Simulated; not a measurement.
# How long does CCSD(T) take for C3H6BN?

C3H6BN has 11 atoms, and is taken here as neutral and with spin multiplicity 1. A run at the CCSD(T)/def2-TZVPP level (239 basis functions) needed 5.0 min, on 2 threads of an Intel Xeon Platinum 8375C (Ice Lake). Every run below took under ten minutes.

Neighbour distances include: C–N 1.37 to 1.48 Å, C–C 1.37 to 1.53 Å, B–C 1.54 to 1.94 Å, N–H 1.01 Å. Single points, computed with an electronic-structure code. Each one ran with 2 threads of an Intel Xeon Platinum 8375C (Ice Lake).

| Method | Basis | Energy (hartree) | Correlation energy (hartree) | HOMO–LUMO gap (eV) | Dipole (D) | Wall time | Notes |
| --- | --- | --- | --- | --- | --- | --- | --- |
| LDA | def2-TZVPP (239 functions) | −195.69319 | – | 4.00 | – | 1.4 s |  |
| BLYP-D4 | def2-TZVPP (239 functions) | −197.44121 | – | 4.03 | – | 2.6 s |  |
| B97M-V | def2-TZVPP (239 functions) | −197.52027 | – | 4.51 | – | 9.0 s |  |
| r²SCAN-D4 | def2-TZVPP (239 functions) | −197.39463 | – | 4.42 | 2.02 | 5.5 s | also forces |
| HSE06-D4 | def2-TZVPP (239 functions) | −197.26593 | – | 5.27 | – | 3.4 s |  |
| PBE0-D4 | def2-TZVPP (239 functions) | −197.27801 | – | 6.05 | – | 3.1 s |  |
| r²SCAN0-D4 | def2-TZVPP (239 functions) | −197.37304 | – | 6.29 | – | 4.5 s |  |
| PBE-QIDH | def2-TZVPP (239 functions) | −197.23748 | – | – | – | 7.0 s | 5 frozen orbitals |
| MP2 | def2-QZVPP (465 functions) | −197.06409 | −0.85726 | – | – | 26 s | 5 frozen orbitals |
| RPA@PBE | def2-TZVPP (239 functions) | −197.46267 | −1.31431 | – | – | 6.5 s | 5 frozen orbitals |
| CCSD(T) | def2-TZVPP (239 functions) | −197.07297 | −0.87509 | – | – | 5.0 min | 5 frozen orbitals |

With matching settings and hardware, PBE-QIDH/def2-TZVPP took about 4.8 times as long as LDA/def2-TZVPP, RPA@PBE/def2-TZVPP about 4.5 times and CCSD(T)/def2-TZVPP about 210 times. No ratio to LDA/def2-TZVPP is drawn for r²SCAN-D4/def2-TZVPP or MP2/def2-QZVPP, since the runs differ in settings.

The CCSD(T)/def2-TZVPP run was launched with `dft run in.yaml --threads 2 --pin off --events-out ev --progress --plain --max-ram 4352MiB`.

Times are wall-clock times, each measured once on a shared host, where other jobs can slow it. The program was a development build of December 2026, and later builds may differ in speed. Unless noted, its times include a search for a lower state from other starts. The results hold for the settings shown, and need not be converged.
